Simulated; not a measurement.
# The cost of calculations on B9As9

The system is a slab of composition B9As9. A run at the HSE06 level (18 atoms, 6×4×1 k mesh) needed 2.9 min, on 4 threads of an Intel Xeon 6975P-C (Granite Rapids). Every run below took under five minutes.

Cell: 18 atoms, edges of 3.401, 4.809 and 27.602 Å, angles of 90°. Single points, run with an electronic-structure code. Settings: plane waves to 420 eV with PAW (an earlier set); no spin polarisation. Each one ran with 4 threads of an Intel Xeon 6975P-C (Granite Rapids).
- PBE (12×10×1 mesh; also forces): 36 s; gap 0.31 eV
- HSE06 (6×4×1 mesh; also fields on a grid): 2.9 min; gap 1.01 eV

No cost ratio is given, since the runs differ in settings.

Another structure of this composition, at the start: 18 atoms, edges of 3.375, 4.773 and 27.501 Å, angles of 90°. Relaxation of the atoms, run with an electronic-structure code. Further output: fields on a grid. Settings: plane waves to 500 eV with PAW (an earlier set); a 10×8×1 k mesh; no spin polarisation. r²SCAN+rVV10 took 3.0 min on 4 threads of an Intel Xeon 6975P-C (Granite Rapids). Result: gap 0.50 eV.

The HSE06 run was launched with `dft run input.yaml --threads 4 --pin off --max-ram 12288MiB --backend cpu --events-out ev --progress --plain --runs-dir out`.

Each time is the wall time of a single run on a shared host, where other jobs can slow it. The program was a development build of December 2026, and later builds may differ in speed. Gaps lie between the cell's highest filled and lowest empty level on the k mesh. The results hold for the settings shown, and need not be converged.
